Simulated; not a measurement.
# What PBE and HSE06 cost for InSe

The system is a periodic cell of composition InSe. A run at the HSE06 level (12 atoms, 6×6×2 k mesh) finished in 7.0 min, on 8 threads of an Intel Xeon Platinum 8259CL (Cascade Lake). Every run below took under ten minutes.

Cell: 12 atoms, edges of 4.040, 4.010 and 24.989 Å, angles of 90°, 90° and 120.2°, 29.14 Å³ per atom. Single points with analysis of states, computed with an electronic-structure code. Settings: plane waves to 420 eV with PAW; no spin polarisation. Each one ran with 8 threads of an Intel Xeon Platinum 8259CL (Cascade Lake).

| Method | k mesh | Gap (eV) | Wall time | Notes |
| --- | --- | --- | --- | --- |
| LDA | 8×8×2 | 0.16 | 20 s |  |
| PBE | 8×8×2 | 0.37 | 20 s |  |
| HSE06 | 6×6×2 | 1.09 | 7.0 min | also fields on a grid |

No ratio to PBE is drawn for HSE06, since the runs differ in settings.

The HSE06 run was launched with `dft run input.yaml --threads 8 --pin off --max-ram 24576MiB --backend cpu --events-out ev --progress --plain --runs-dir out`.

Each time is the wall time of a single run on a host shared with other jobs, which makes it rough. The times of the program are those of a development build of December 2026. Gaps are read on the k mesh, which can miss the band edges. The results hold for the settings shown, and need not be converged.
